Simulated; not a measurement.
# What PBE and CCSD(T) cost for C4H7NO

C4H7NO (SMILES CN(C)C#CO) has 13 atoms, and is taken here as neutral and with spin multiplicity 1. A run at the CCSD(T)/def2-TZVPP level (284 basis functions) finished in 3.1 min, on 4 threads of an Intel Xeon Platinum 8488C (Sapphire Rapids). Every run below took under five minutes.

Neighbour distances include: C–O 1.31 Å, C–N 1.34 to 1.45 Å, C–C 1.20 Å, O–H 0.96 Å. Single points, run with an electronic-structure code. Hardware for each run: 4 threads of an Intel Xeon Platinum 8488C (Sapphire Rapids).

| Method | Basis | Energy (hartree) | Correlation energy (hartree) | HOMO–LUMO gap (eV) | Dipole (D) | Wall time | Notes |
| --- | --- | --- | --- | --- | --- | --- | --- |
| PBE-D4 | def2-TZVPP (284 functions) | −286.27729 | – | 4.27 | 1.05 | 2.4 s | also forces |
| r²SCAN-D4 | def2-TZVPP (284 functions) | −286.45529 | – | 5.18 | 1.07 | 3.1 s | also forces |
| PBE0-D4 | def2-TZVPP (284 functions) | −286.29253 | – | 6.39 | – | 3.4 s |  |
| ωB97M-V | def2-TZVPP (284 functions) | −286.50316 | – | 10.03 | 1.07 | 9.0 s | also forces |
| ωB97X-V | def2-TZVPP (284 functions) | −286.52893 | – | 10.60 | – | 6.5 s |  |
| B2PLYP | def2-TZVPP (284 functions) | −286.38581 | – | – | – | 5.5 s | 6 frozen orbitals |
| MP2 | def2-QZVPP (552 functions) | −286.04436 | −1.16776 | – | – | 29 s | 6 frozen orbitals |
| CCSD(T) | def2-TZVPP (284 functions) | −286.03750 | −1.17382 | – | – | 3.1 min | 6 frozen orbitals |

At the same numerical settings on the same kind of machine, r²SCAN-D4/def2-TZVPP took about 1.3 times as long as PBE-D4/def2-TZVPP, and ωB97M-V/def2-TZVPP about 3.8 times. No ratio to PBE-D4/def2-TZVPP is drawn for the other higher levels, since the runs differ in settings.

The CCSD(T)/def2-TZVPP run was launched with `dft run in.yaml --threads 4 --pin off --events-out ev --progress --plain --max-ram 10444MiB`.

Times are wall-clock times, each measured once on a host shared with other jobs, which makes it rough. The times of the program are those of a development build of December 2026. Unless noted, its times include a search for a lower state from other starts. The results hold for the settings shown, and need not be converged.
